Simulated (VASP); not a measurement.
# BN (F-43m) in VASP: a series of runs

One crystal, BN, is run at these levels: LDA; tasks: elastic constants, phonons.

Everything below comes from runs of VASP 6.6.1. Logs are shortened: lines on timing, memory, paths and dates and some standing lists are left out, and cuts for length are marked.

### 1 Starting point

Symmetry: F-43m, No. 216, cubic system. The conventional cell has a = 3.566 Å, b = 3.566 Å, c = 3.566 Å, α = 90.00°, β = 90.00°, γ = 90.00°. B (site symmetry -43m) is surrounded by 4 N at 1.54 Å. N (site symmetry -43m) is surrounded by 4 B at 1.54 Å.

The cell is a database's computed one.

### 2 Elastic constants, LDA

INCAR

```
PREC = Accurate
ENCUT = 600
EDIFF = 1E-8
ISMEAR = 0
SIGMA = 0.01
LREAL = False
LASPH = True
NELM = 100
ALGO = Normal
ISIF = 3
LWAVE = False
LCHARG = True
GGA = CA
NBANDS = 11
IBRION = 6
NFREE = 2
POTIM = 0.015
NSW = 1
```

KPOINTS

```
regular mesh
0
Gamma
  12 12 12
```

POSCAR

```
BN
1.0
    0.0000000000      1.7830345723      1.7830345723
    1.7830345723      0.0000000000      1.7830345723
    1.7830345723      1.7830345723      0.0000000000
B N
1 1
Direct
    0.0000000000      0.0000000000      0.0000000000
    0.7500000000      0.7500000000      0.7500000000
```

Potentials or basis: VASP PAW LDA potentials, release 64 (B, N).

The run is started by

```bash
$ cat potpaw_LDA.64/B/POTCAR potpaw_LDA.64/N/POTCAR > POTCAR
$ mpirun -np 1 vasp_std > vasp.out
```

OUTCAR:

```text
PREC = Accurate
   ENCUT = 600
   EDIFF = 1E-8
   ISMEAR = 0
   LREAL = False
   LASPH = True
   NELM = 100
   ISIF = 3
   GGA = CA
   IBRION = 6
   NFREE = 2
   POTIM = 0.015
   NSW = 1

 ion  position               nearest neighbor table
   1  0.000  0.000  0.000-   2 1.54   2 1.54   2 1.54   2 1.54
   2  0.750  0.750  0.750-   1 1.54   1 1.54   1 1.54   1 1.54

  LATTYP: Found a face centered cubic cell.
 ALAT       =     3.5660691446

  Lattice vectors:

 A1 = (   0.0000000000,   1.7830345723,   1.7830345723)
 A2 = (   1.7830345723,   0.0000000000,   1.7830345723)
 A3 = (   1.7830345723,   1.7830345723,   0.0000000000)

Analysis of symmetry for initial positions (statically):
=====================================================================
 Subroutine PRICEL returns:
 Original cell was already a primitive cell.

 Routine SETGRP: Setting up the symmetry group for a
 face centered cubic supercell.

 Subroutine GETGRP returns: Found 24 space group operations
 (whereof 24 operations were pure point group operations)
 out of a pool of 48 trial point group operations.

The static configuration has the point symmetry T_d .

Analysis of symmetry for dynamics (positions and initial velocities):
=====================================================================
 Subroutine PRICEL returns:
 Original cell was already a primitive cell.

 Routine SETGRP: Setting up the symmetry group for a
 face centered cubic supercell.

 Subroutine GETGRP returns: Found 24 space group operations
 (whereof 24 operations were pure point group operations)
 out of a pool of 48 trial point group operations.

The dynamic configuration has the point symmetry T_d .

 Subroutine INISYM returns: Found 24 space group operations
 (whereof 24 operations are pure point group operations),
 and found     1 'primitive' translations

----------------------------------------------------------------------------------------

[... 354 lines left out ...]
     11      36.2042      0.00000
[... 309 lines left out ...]
 k-point    24 :      -0.4167    0.1667    0.0000
  band No.  band energies     occupation
      1      -7.7704      2.00000
      2      -2.4419      2.00000
      3       3.6040      2.00000
      4       5.2430      2.00000
      5      17.2954      0.00000
      6      20.2295      0.00000
      7      20.6256      0.00000
      8      23.9176      0.00000
      9      29.2591      0.00000
     10      33.7052      0.00000
     11      35.0665      0.00000

 [... further k-points ...]
[... 5 lines left out ...]
  --------------------------------------------------------------------------------------
  -------------------------------------------------------------------------------------
  Total        0.4115453      0.4146802      0.4146802      0.0000000     -0.0531693      0.0000000
  in kB       58.1592691     58.6022904     58.6022904      0.0000000     -7.5138478      0.0000000
  external PRESSURE =      58.4546167 kB  Pullay stress =       0.0000000 kB
[... 17 lines left out ...]
  FREE ENERGIE OF THE ION-ELECTRON SYSTEM (eV)
  ---------------------------------------------------
  free  energy   TOTEN  =       -19.4101455501 eV

  energy  without entropy=      -19.4101455501  energy(sigma->0) =      -19.41014555

 INTERNAL STRAIN TENSORS FROM STRAINED CELLS
 ============================================

 INTERNAL STRAIN TENSOR FOR ION    1 for displacements in x,y,z  (eV/Angst):
          X           Y           Z          XY          YZ          ZX
  --------------------------------------------------------------------------------
  x     0.00000     0.00000    -0.00000     0.00000    -3.54688     0.00000
  y    -0.00000    -0.00000    -0.00000     0.00000    -0.00000    -3.54696
  z    -0.00000    -0.00000     0.00000    -3.54474    -0.00000     0.00000

 INTERNAL STRAIN TENSORS FROM DISPLACED ATOMS
 ============================================

 INTERNAL STRAIN TENSOR FOR ION    1 for displacements in x,y,z  (eV/Angst):
          X           Y           Z          XY          YZ          ZX
  --------------------------------------------------------------------------------
  x    -0.00000     0.00000     0.00000     0.00000    -3.55226     0.00000
  y     0.00000     0.00000     0.00000     0.00000     0.00000    -3.55226
  z     0.00000     0.00000    -0.00000    -3.55226     0.00000     0.00000

 INTERNAL STRAIN TENSOR FOR ION    2 for displacements in x,y,z  (eV/Angst):
          X           Y           Z          XY          YZ          ZX
  --------------------------------------------------------------------------------
  x     0.00000     0.00000     0.00000     0.00000     3.53982     0.00000
  y     0.00000    -0.00000     0.00000     0.00000     0.00000     3.53982
  z     0.00000     0.00000     0.00000     3.53982     0.00000     0.00000

 Eigenvectors and eigenvalues of the dynamical matrix
 ----------------------------------------------------

   1 f  =   32.568515 THz   204.634016 2PiTHz 1086.368731 cm-1   134.692496 meV
             X         Y         Z           dx          dy          dz
      0.000000  0.000000  0.000000     0.000000    0.751223    0.000000
      2.674552  2.674552  2.674552     0.000000   -0.660048    0.000000
[... 21 lines left out ...]
   6 f/i=    0.001730 THz     0.010873 2PiTHz    0.057723 cm-1     0.007157 meV
             X         Y         Z           dx          dy          dz
      0.000000  0.000000  0.000000     0.000000    0.000000   -0.660048
      2.674552  2.674552  2.674552     0.000000    0.000000   -0.751223

--------------------------------------------------------------------------------------------------------

 ELASTIC MODULI CONTR FROM IONIC RELAXATION (kBar)
 Direction    XX          YY          ZZ          XY          YZ          ZX
 --------------------------------------------------------------------------------
 XX          -0.0000     -0.0000      0.0000      0.0000     -0.0000      0.0000
 YY          -0.0000     -0.0000     -0.0000      0.0000      0.0000      0.0000
 ZZ           0.0000     -0.0000     -0.0000     -0.0000      0.0000      0.0000
 XY           0.0000      0.0000     -0.0000    -67.1178      0.0000      0.0000
 YZ          -0.0000      0.0000      0.0000      0.0000    -67.1178      0.0000
 ZX           0.0000      0.0000      0.0000      0.0000      0.0000    -67.1178
 --------------------------------------------------------------------------------

 TOTAL ELASTIC MODULI (kBar)
 Direction    XX          YY          ZZ          XY          YZ          ZX
 --------------------------------------------------------------------------------
 XX        8420.0247   2038.7911   2038.7911      0.0000     -0.0000     -0.0000
 YY        2038.7911   8420.0247   2038.7911      0.0000      0.0000      0.0000
 ZZ        2038.7911   2038.7911   8420.0247     -0.0000      0.0000      0.0000
 XY           0.0000      0.0000     -0.0000   4900.5754      0.0000      0.0000
 YZ          -0.0000      0.0000      0.0000      0.0000   4900.5754      0.0000
 ZX          -0.0000      0.0000      0.0000      0.0000      0.0000   4900.5754
 --------------------------------------------------------------------------------
```

stdout:

```text
POSCAR found type information on POSCAR B N
 POSCAR found :  2 types and       2 ions
 scaLAPACK will be used
 LDA part: xc-table for (Slater(with rela. corr.)+CA(PZ))
 , standard interpolation
 POSCAR, INCAR and KPOINTS ok, starting setup
 FFT: planning ... GRIDC
 FFT: planning ... GRID_SOFT
 FFT: planning ... GRID
 WAVECAR not read
 entering main loop
 Found     2 degrees of freedom:
 Adding 6 more for cell shape distortion
 Finite differences POTIM= 0.01500 DOF=   8
 bond charge predicted
 Finite differences progress:
 bond charge predicted
 Finite differences progress:
 bond charge predicted
 Finite differences progress:
 bond charge predicted
 Finite differences progress:
 bond charge predicted
 Finite differences progress:
 bond charge predicted
 Finite differences progress:
 bond charge predicted
 Finite differences progress:
 bond charge predicted
 Finite differences progress:
 bond charge predicted
 Finite differences progress:
 bond charge predicted
 Finite differences progress:
 bond charge predicted
 Finite differences progress:
 bond charge predicted
 Finite differences progress:
 bond charge predicted
 Finite differences progress:
 bond charge predicted
 Finite differences progress:
 bond charge predicted
 Finite differences progress:
 bond charge predicted
 Finite differences progress:
```

It took 2.4 min on 1 thread of Intel Xeon 6975P-C (Granite Rapids), shared host; peak memory 0.23 GiB.

Results:

```yaml
Elastic_constants_C11_C12_C44: 848, 210, 490 GPa
Voigt_bulk_modulus: 422 GPa
Highest_phonon_frequency_at_Γ_LO-TO_splitting_left_out: 1086 cm⁻¹
```

Phonon frequencies in cm⁻¹ (negative: imaginary):
```tsv
q point	frequencies
(0.000, 0.000, 0.000)	0 0 0 1086 1086 1086
```

Elastic tensor in Voigt notation (GPa, in the Cartesian axes of the cell as first typed):
```
848 210 210   0   0   0
210 848 210   0   0   0
210 210 848   0   0   0
  0   0   0 490   0   0
  0   0   0   0 490   0
  0   0   0   0   0 490
```

Clamped-ion elastic tensor (GPa):
```
848 210 210   0   0   0
210 848 210   0   0   0
210 210 848   0   0   0
  0   0   0 497   0   0
  0   0   0   0 497   0
  0   0   0   0   0 497
```

On the elastic constants: the cell is under a pressure of 5.8 GPa, the mean of the first three numbers on the first "in kB" line of OUTCAR. That line isn't among those quoted here. With IBRION = 6, VASP's tables follow a convention in which the nine constants of the upper-left block (C11, C12, …, C33) lack the cell's pressure, while stability, moduli and sound speeds follow from the slopes of stress against strain, which include it. So 5.8 GPa was added to those nine, and the others, such as C44, are unchanged. That makes C11 848 GPa in place of 842, and the Voigt bulk modulus 422 GPa in place of 417. The table in the OUTCAR excerpt is as VASP printed it.

Caveat: the cell is under stress, which shifts elastic constants.

### 3 Phonons, LDA

This run uses another cell than the first one, of 5.27 Å³/atom, 0.930 times its volume.

INCAR

```
SYSTEM = BN
PREC = Accurate
ENCUT = 520
EDIFF = 1E-8
ISMEAR = 0
SIGMA = 0.01
LREAL = .False.
LASPH = .True.
NELM = 80
ALGO = Normal
ISIF = 2
LWAVE = .False.
LCHARG = .True.
GGA = CA
IBRION = 8
NSW = 1
LEPSILON = .True.
```

KPOINTS

```
Automatic mesh
0
Gamma
  12 12 12
  0 0 0
```

POSCAR

```
BN
1.0
    0.0000000000      1.7401318096      1.7401318096
    1.7401318096      0.0000000000      1.7401318096
    1.7401318096      1.7401318096      0.0000000000
B N
1 1
Direct
    0.0000000000      0.0000000000      0.0000000000
    0.7500000000      0.7500000000      0.7500000000
```

Potentials or basis: VASP PAW LDA potentials, release 64 (B, N).

The run is started by

```bash
$ cat potpaw_LDA.64/B/POTCAR potpaw_LDA.64/N/POTCAR > POTCAR
$ mpirun -np 1 vasp_std > vasp.out
```

OUTCAR:

```text
SYSTEM = BN
   PREC = Accurate
   ENCUT = 520
   EDIFF = 1E-8
   ISMEAR = 0
   LREAL = .False.
   LASPH = .True.
   NELM = 80
   ISIF = 2
   GGA = CA
   IBRION = 8
   NSW = 1
   LEPSILON = .True.

 ion  position               nearest neighbor table
   1  0.000  0.000  0.000-   2 1.51   2 1.51   2 1.51   2 1.51
   2  0.750  0.750  0.750-   1 1.51   1 1.51   1 1.51   1 1.51

  LATTYP: Found a face centered cubic cell.
 ALAT       =     3.4802636192

  Lattice vectors:

 A1 = (   0.0000000000,   1.7401318096,   1.7401318096)
 A2 = (   1.7401318096,   0.0000000000,   1.7401318096)
 A3 = (   1.7401318096,   1.7401318096,   0.0000000000)

Analysis of symmetry for initial positions (statically):
=====================================================================
 Subroutine PRICEL returns:
 Original cell was already a primitive cell.

 Routine SETGRP: Setting up the symmetry group for a
 face centered cubic supercell.

 Subroutine GETGRP returns: Found 24 space group operations
 (whereof 24 operations were pure point group operations)
 out of a pool of 48 trial point group operations.

The static configuration has the point symmetry T_d .

Analysis of symmetry for dynamics (positions and initial velocities):
=====================================================================
 Subroutine PRICEL returns:
 Original cell was already a primitive cell.

 Routine SETGRP: Setting up the symmetry group for a
 face centered cubic supercell.
[... 524 lines left out ...]

 PIEZOELECTRIC TENSOR (including local field effects)  for field in x, y, z        (C/m^2)
          XX          YY          ZZ          XY          YZ          ZX
  --------------------------------------------------------------------------------
  x    -0.00000    -0.00000     0.00000     0.00000     1.03079     0.00000
  y     0.00000    -0.00000     0.00000     0.00000     0.00000     1.03079
  z     0.00000     0.00000     0.00000     1.03079     0.00000     0.00000

 BORN EFFECTIVE CHARGES (including local field effects) (in |e|, cummulative output)
 ---------------------------------------------------------------------------------
 ion    1
    1     1.83186     0.00000     0.00000
    2     0.00000     1.83186     0.00000
    3     0.00000    -0.00000     1.83186
 ion    2
    1    -1.83186    -0.00000    -0.00000
    2    -0.00000    -1.83186    -0.00000
    3    -0.00000     0.00000    -1.83186

 INTERNAL STRAIN TENSOR FOR ION    2 for displacements in x,y,z  (eV/Angst):
          X           Y           Z          XY          YZ          ZX
  --------------------------------------------------------------------------------
  x     0.00000    -0.00000    -0.00000     0.00000     7.62308     0.00000
  y     0.00000     0.00000     0.00000     0.00000     0.00000     7.62308
  z    -0.00000    -0.00000     0.00000     7.62308     0.00000     0.00000

 SECOND DERIVATIVES (NOT SYMMETRIZED)
 ------------------------------------
               1X          1Y          1Z          2X          2Y          2Z
  1X   -31.532960    0.000000    0.000000   31.532960    0.000000    0.000000
  1Y     0.000000  -31.532960    0.000000    0.000000   31.532960    0.000000
  1Z     0.000000    0.000000  -31.532960    0.000000    0.000000   31.532960
  2X    31.528933    0.000000    0.000000  -31.528933    0.000000    0.000000
  2Y     0.000000   31.528933    0.000000    0.000000  -31.528933    0.000000
  2Z     0.000000    0.000000   31.528933    0.000000    0.000000  -31.528933

 Eigenvectors and eigenvalues of the dynamical matrix
 ----------------------------------------------------

   1 f  =   35.541802 THz   223.315725 2PiTHz 1185.546887 cm-1   146.989014 meV
             X         Y         Z           dx          dy          dz
      0.000000  0.000000  0.000000     0.751209    0.000000    0.000000
      2.610198  2.610198  2.610198    -0.660065    0.000000    0.000000
[... 21 lines left out ...]
   6 f/i=    0.001125 THz     0.007071 2PiTHz    0.037541 cm-1     0.004654 meV
             X         Y         Z           dx          dy          dz
      0.000000  0.000000  0.000000     0.153962   -0.400028    0.501955
      2.610198  2.610198  2.610198     0.175222   -0.455266    0.571267

--------------------------------------------------------------------------------------------------------

 MACROSCOPIC STATIC DIELECTRIC TENSOR IONIC CONTRIBUTION
 ------------------------------------------------------
           1.827422    -0.000000    -0.000000
          -0.000000     1.827422    -0.000000
          -0.000000    -0.000000     1.827422
 ------------------------------------------------------

 ELASTIC MODULI CONTR FROM IONIC RELAXATION (kBar)
 Direction    XX          YY          ZZ          XY          YZ          ZX
 --------------------------------------------------------------------------------
 XX          -0.0000      0.0000      0.0000      0.0000     -0.0000      0.0000
 YY           0.0000     -0.0000      0.0000      0.0000      0.0000     -0.0000
 ZZ           0.0000      0.0000     -0.0000     -0.0000      0.0000      0.0000
 XY           0.0000      0.0000     -0.0000   -273.6020      0.0000      0.0000
 YZ          -0.0000      0.0000      0.0000      0.0000   -273.6020      0.0000
 ZX           0.0000     -0.0000      0.0000      0.0000      0.0000   -273.6020
 --------------------------------------------------------------------------------

 PIEZOELECTRIC TENSOR IONIC CONTR  for field in x, y, z        (C/m^2)
          XX          YY          ZZ          XY          YZ          ZX
  --------------------------------------------------------------------------------
  x    -0.00000     0.00000     0.00000     0.00000    -0.66535     0.00000
  y     0.00000    -0.00000     0.00000     0.00000     0.00000    -0.66535
  z     0.00000     0.00000    -0.00000    -0.66535     0.00000     0.00000
```

It took 1.7 min on 1 thread of AMD EPYC 9R45 (Zen 5), shared host; peak memory 0.13 GiB.

What came out:

| Property | Result |
| --- | --- |
| Electronic dielectric tensor (diagonal) | 4.50 |
| Born charges (mean of the diagonal) | B +1.83; N -1.83 e |
| Highest phonon frequency at Γ, LO-TO splitting left out | 1186 cm⁻¹ |

Phonon frequencies in cm⁻¹ (negative: imaginary):
```csv
q point,frequencies
"(0.000, 0.000, 0.000)",0 0 0 1186 1186 1186
```

Electronic dielectric tensor:
```
4.50 0.00 0.00
0.00 4.50 0.00
0.00 0.00 4.50
```

Born effective charge tensors (e):
atom 1, B
```
1.83 0.00 0.00
0.00 1.83 0.00
0.00 0.00 1.83
```
atom 2, N
```
-1.83  0.00  0.00
 0.00 -1.83  0.00
 0.00  0.00 -1.83
```

Caveat: the atoms weren't relaxed first, which shifts response properties.
